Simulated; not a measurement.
# What HF and r²SCAN cost for CH3BrCuGa

CH3BrCuGa has 7 atoms, and is taken here as neutral and with spin multiplicity 1. A run at the r²SCAN-D4/def2-SVP level (124 basis functions) finished in 3.9 s, on 2 threads of an Arm Neoverse V1. Every run below took under ten seconds.

Neighbour distances include: Ga–Br 2.33 Å, Cu–Ga 2.58 Å, Ga–C 2.12 Å, Cu–C 1.91 Å. Single points, computed with an electronic-structure code. Hardware for each run: 2 threads of an Arm Neoverse V1.
- r²SCAN-D4 (def2-SVP, 124 functions; no search from other starts): 3.9 s; energy −6178.57009 hartree
- HF (STO-3G, 62 functions): 9.6 s; energy −6104.99982 hartree

No ratio is drawn from the two times, since the runs differ in settings.

The r²SCAN-D4/def2-SVP run was launched with `dft run input.yaml --threads 2 --pin off --max-ram 4350MiB --events-out events.jsonl --progress --plain --runs-dir runs`.

Times are wall-clock times, each measured once on a host shared with other jobs, which makes it rough. The program was a development build of December 2026, and later builds may differ in speed. Unless noted, its times include a search for a lower state from other starts. Results belong to these settings; their convergence is not shown here.
